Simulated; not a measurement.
# C2H7InO2 at 11 levels of theory: results, times and hardware

C2H7InO2 (SMILES C[O][In]([CH3])[OH]) has 12 atoms, and is taken here as neutral and with spin multiplicity 1. A run at the CCSD(T)/def2-TZVPP level (272 basis functions) took 5.0 min, on 4 threads of an Intel Xeon Platinum 8259CL (Cascade Lake). Every run below took under ten minutes.

Neighbour distances include: In–O 1.98 to 1.99 Å, In–C 2.13 Å, C–O 1.40 Å, O–H 0.96 Å. Single points, run with an electronic-structure code. Settings: core potential. Each one ran with 4 threads of an Intel Xeon Platinum 8259CL (Cascade Lake).

| Method | Basis | Energy (hartree) | Correlation energy (hartree) | HOMO–LUMO gap (eV) | Dipole (D) | Wall time | Notes |
| --- | --- | --- | --- | --- | --- | --- | --- |
| LDA | def2-TZVPP (272 functions) | −418.96495 | – | 3.85 | – | 2.1 s |  |
| revPBE-D4 | def2-TZVPP (272 functions) | −421.12320 | – | 3.97 | – | 3.0 s |  |
| B97M-V | def2-TZVPP (272 functions) | −421.07951 | – | 4.38 | – | 12 s |  |
| r²SCAN-D4 | def2-TZVPP (272 functions) | −421.07401 | – | 4.51 | 2.51 | 6.5 s | also forces |
| HSE06-D4 | def2-TZVPP (272 functions) | −420.85469 | – | 5.55 | – | 6.5 s |  |
| PBE0-D4 | def2-TZVPP (272 functions) | −420.86820 | – | 6.33 | – | 5.5 s |  |
| r²SCAN0-D4 | def2-TZVPP (272 functions) | −421.00619 | – | 6.73 | – | 6.5 s |  |
| B2PLYP | def2-TZVPP (272 functions) | −420.73939 | – | – | – | 9.5 s | 8 frozen orbitals |
| MP2 | def2-QZVPP (520 functions) | −420.25228 | −1.38228 | – | – | 34 s | 8 frozen orbitals |
| RPA@PBE | def2-TZVPP (272 functions) | −420.53230 | −1.74869 | – | – | 10 s | 8 frozen orbitals |
| CCSD(T) | def2-TZVPP (272 functions) | −420.04921 | −1.19244 | – | – | 5.0 min | 8 frozen orbitals |

At the same numerical settings on the same kind of machine, B2PLYP/def2-TZVPP took about 4.5 times as long as LDA/def2-TZVPP, RPA@PBE/def2-TZVPP about 4.7 times and CCSD(T)/def2-TZVPP about 140 times. No ratio to LDA/def2-TZVPP is drawn for r²SCAN-D4/def2-TZVPP or MP2/def2-QZVPP, since the runs differ in settings.

The CCSD(T)/def2-TZVPP run was launched with `dft run in.yaml --threads 4 --pin off --events-out ev --progress --plain --max-ram 10444MiB`.

Times are wall-clock times, each measured once on a shared host, where other jobs can slow it. The program was a development build of December 2026, and later builds may differ in speed. Unless noted, its times include a search for a lower state from other starts. The results hold for the settings shown, and need not be converged.
